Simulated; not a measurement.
# Timings for AlBPO: r²SCAN and PBE0

AlBPO (SMILES [O+]#[B-][P+]#[Al-2]) has 4 atoms, and is taken here with a charge of −1 and with spin multiplicity 3, which need not be its ground state. A run at the PBE0/def2-TZVPD level (163 basis functions) took 42 s, on 1 thread of an AMD EPYC (Zen 3). Every run below took under a minute.

Neighbour distances: Al–P 2.28 Å, B–P 1.83 Å, B–O 1.23 Å. Single point, run with an electronic-structure code. Settings: def2-TZVPD (163 functions); unrestricted. PBE0 took 42 s on 1 thread of an AMD EPYC (Zen 3). Result: energy −683.61869 hartree.

Another geometry was used too. Neighbour distances: Al–P 2.26 Å, B–P 1.78 Å, B–O 1.22 Å. Single point, run with an electronic-structure code. Settings: def2-SVPD (91 functions); unrestricted; no search from other starts. r²SCAN-D4 took 9.9 s on 1 thread of an AMD EPYC (Zen 3). Result: energy −683.56590 hartree.

The PBE0/def2-TZVPD run was launched with `dft run input.yaml --threads 1 --pin off --max-ram 2610MiB --events-out events.jsonl --progress --plain --runs-dir runs`.

Times are wall-clock times, each measured once on a host shared with other jobs, which makes it rough. The program was a development build of December 2026, and later builds may differ in speed. Unless noted, its times include a search for a lower state from other starts. The results hold for the settings shown, and need not be converged.
